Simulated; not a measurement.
# Timings for CH5Ga: HF and r²SCAN

CH5Ga has 7 atoms, and is taken here as neutral and with spin multiplicity 1. A run at the r²SCAN-D4/def2-SVP level (71 basis functions) took 2.0 s, on 1 thread of an Arm Neoverse V1. Every run below took under ten seconds.

Neighbour distances: Ga–C 1.28 Å, Ga–H 1.14 to 1.23 Å. Single points, run with an electronic-structure code. Each run used 1 thread of an Arm Neoverse V1.
- r²SCAN-D4 (def2-SVP, 71 functions; no search from other starts): 2.0 s; energy −1964.40337 hartree
- HF (STO-3G, 28 functions): 0.20 s; energy −1940.07622 hartree

No ratio is drawn from the two times, since the runs differ in settings.

The r²SCAN-D4/def2-SVP run was launched with `dft run input.yaml --threads 1 --pin off --max-ram 2610MiB --events-out events.jsonl --progress --plain --runs-dir runs`.

Each time is the wall time of a single run on a host shared with other jobs, which makes it rough. The times of the program are those of a development build of December 2026. Unless noted, its times include a search for a lower state from other starts. Results belong to these settings; their convergence is not shown here.
